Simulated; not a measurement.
# How long does HSE06 take for MgHf7O16?

The system is a supercell of composition MgHf7O16 with a charge of −1 per cell. A run at the HSE06 level (24 atoms, 1×1×1 shifted k mesh) took 42 s, on one NVIDIA H100 GPU and 2 threads of an AMD EPYC 7R13 (Zen 3), building on an earlier run. Every run below took under a minute.

Cell: 24 atoms, edges of 7.192, 7.352 and 7.330 Å, angles of 58.7°, 60.8° and 60.5°, 11.41 Å³ per atom. Single points with forces, run with an electronic-structure code. Settings: a 1×1×1 shifted k mesh; spin-polarised; total moment held. Each run used one NVIDIA H100 GPU and 2 threads of an AMD EPYC 7R13 (Zen 3).
- PBE (plane waves to 550 eV with PAW (an earlier set)): 3.9 s; gap 0.20 eV, largest force 0.010 eV/Å, net moment 1.00 μB
- r²SCAN (plane waves to 500 eV with PAW (an earlier set)): 8.6 s; gap 0.37 eV, largest force 0.520 eV/Å, net moment 1.00 μB
- HSE06 (plane waves to 420 eV with PAW (an earlier set); started from an earlier run; also populations, field gradients and analysis of states): 42 s; gap 1.32 eV, largest force 1.430 eV/Å, net moment 1.00 μB

No ratio to PBE is drawn for r²SCAN or HSE06, since the runs differ in settings. At one k point in this cell, the results of HSE06 may be off.

Each time is the wall time of a single run on a host shared with other jobs, which makes it rough. Other jobs may have used the GPU too. The times of the program are those of a development build of December 2026. With spin, its times can include a search for a lower state. Gaps lie between the cell's highest filled and lowest empty level on the k mesh. The 1×1×1 mesh is coarse, and a denser one would cost more. Results belong to these settings; their convergence is not shown here.
